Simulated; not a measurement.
# C2H8AlFSi at 2 levels of theory: results, times and hardware

C2H8AlFSi (SMILES F[CH]([AlH2])C[SiH3]) has 13 atoms, and is taken here as neutral and with spin multiplicity 1. A geometry optimisation at the PBE0-D4/STO-3G level (41 basis functions) needed 74 s, on 1 thread of an Arm Neoverse V1. Every run below took under five minutes.

Neighbour distances at the start include: Si–C 1.82 Å, Al–C 2.00 Å, C–F 1.32 Å, C–C 1.55 Å. Geometry optimisations, computed with an electronic-structure code.

| Method | Basis | Energy (hartree) | Dipole (D) | Wall time | Hardware |
| --- | --- | --- | --- | --- | --- |
| PBE-D4 | def2-SVP (118 functions) | −711.95593 | 2.46 | 44 s | 4 threads, Arm Neoverse V1 |
| PBE0-D4 | STO-3G (41 functions) | −703.71431 | 1.97 | 74 s | 1 thread, Arm Neoverse V1 |

No ratio is drawn from the two times, since the runs differ in hardware and settings.

The PBE0-D4/STO-3G run was launched with `dft run input.yaml --threads 1 --pin off --max-ram 2048MiB --backend cpu --events-out ev --progress --plain --runs-dir out`.

Each time is the wall time of a single run on a host shared with other jobs, which makes it rough. The program was a development build of December 2026, and later builds may differ in speed. Unless noted, its times include a search for a lower state from other starts. The results hold for the settings shown, and need not be converged.
